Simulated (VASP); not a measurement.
# MgRe at 2 levels of theory: results, times and hardware

The system is a crystal of composition MgRe. A run at the r²SCAN level (2 atoms, 12×12×12 k mesh) finished in 1.7 min in VASP, with 1 MPI rank on an AMD EPYC 7R13 (Zen 3).

Cell: 2 atoms, space group Fm-3m, edges of 3.308 Å, angles of 60°, 12.79 Å³ per atom. Single points, run with VASP 6.6.1. Settings: a 12×12×12 k mesh.
- PBE+SOC (plane waves to 600 eV with PAW (Mg, Re); noncollinear spin; also populations): 10 min with 1 MPI rank on an AMD EPYC (Zen 5); pressure 67.2 GPa
- r²SCAN (plane waves to 660 eV with PAW (Mg, Re); no spin polarisation; also fields on a grid): 1.7 min with 1 MPI rank on an AMD EPYC 7R13 (Zen 3); no gap, pressure 61.6 GPa

No cost ratio is given, since the runs differ in hardware and settings. The time of r²SCAN includes a first step with PBE, which took 21 s. A busy host probably lengthened the run of r²SCAN.

Each step of the r²SCAN run was launched with `mpirun -np 1 vasp_std > vasp.out`.

Each time is the wall time of a single run on a shared host, where other jobs can slow it. The results hold for the settings shown, and need not be converged.
